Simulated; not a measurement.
# CH6B2O2 at 2 levels of theory: results, times and hardware

CH6B2O2 (SMILES OB[O+]1[BH2-]C1) has 11 atoms, and is taken here as neutral and with spin multiplicity 1. A run at the r²SCAN-D4/def2-SVP level (100 basis functions) finished in 1.7 s, on 2 threads of an Arm Neoverse V2.

Neighbour distances include: C–O 1.44 Å, B–O 1.34 to 1.52 Å, B–C 1.56 Å, O–H 0.96 Å. Single points, computed with an electronic-structure code. Hardware for each run: 2 threads of an Arm Neoverse V2.

| Method | Basis | Energy (hartree) | Wall time | Notes |
| --- | --- | --- | --- | --- |
| r²SCAN-D4 | def2-SVP (100 functions) | −241.58449 | 1.7 s | no search from other starts |
| HF | STO-3G (31 functions) | −237.41439 | 0.12 s |  |

No ratio is drawn from the two times, since the runs differ in settings.

The r²SCAN-D4/def2-SVP run was launched with `dft run input.yaml --threads 2 --pin off --max-ram 4350MiB --events-out events.jsonl --progress --plain --runs-dir runs`.

Each time is the wall time of a single run on a shared host, where other jobs can slow it. The times of the program are those of a development build of December 2026. Unless noted, its times include a search for a lower state from other starts. Results belong to these settings; their convergence is not shown here.
